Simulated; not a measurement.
How long does r²SCAN take for Ti3S4?

The system is a crystal of composition Ti3S4. A relaxation of cell and atoms at the r²SCAN level (7 atoms, 12×12×4 k mesh) finished in 14 min, on 1 thread of a virtual AMD Turin (Zen 5).

Starting cell: 7 atoms, space group P-3m1, edges of 3.406, 3.406 and 12.086 Å, angles of 90°, 90° and 120°, 17.35 Å³ per atom. Relaxations of cell and atoms, run with an electronic-structure code. Settings: a 12×12×4 k mesh.

Method  Basis        Relaxed volume (Å³/atom)  Gap (eV)  Net moment (μB)  Wall time  Hardware                                       Notes
PBE     PAW, 420 eV  18.11                     none      –                57 s       1 thread, Intel Xeon 6975P-C (Granite Rapids)  no spin polarisation; also fields on a grid
r²SCAN  PAW, 500 eV  17.87                     none      0.08             14 min     1 thread, virtual AMD Turin (Zen 5)            spin-polarised; also populations

No cost ratio is given, since the runs differ in hardware and settings.

The r²SCAN run was launched with:
    dft run input.yaml --threads 1 --pin off --max-ram 3072MiB --backend cpu --events-out ev --progress --plain --runs-dir out

Each time is the wall time of a single run on a shared host, where other jobs can slow it. The program was a development build of December 2026, and later builds may differ in speed. With spin, its times can include a search for a lower state. Some runs may not have reached the lowest state. The results hold for the settings shown, and need not be converged.
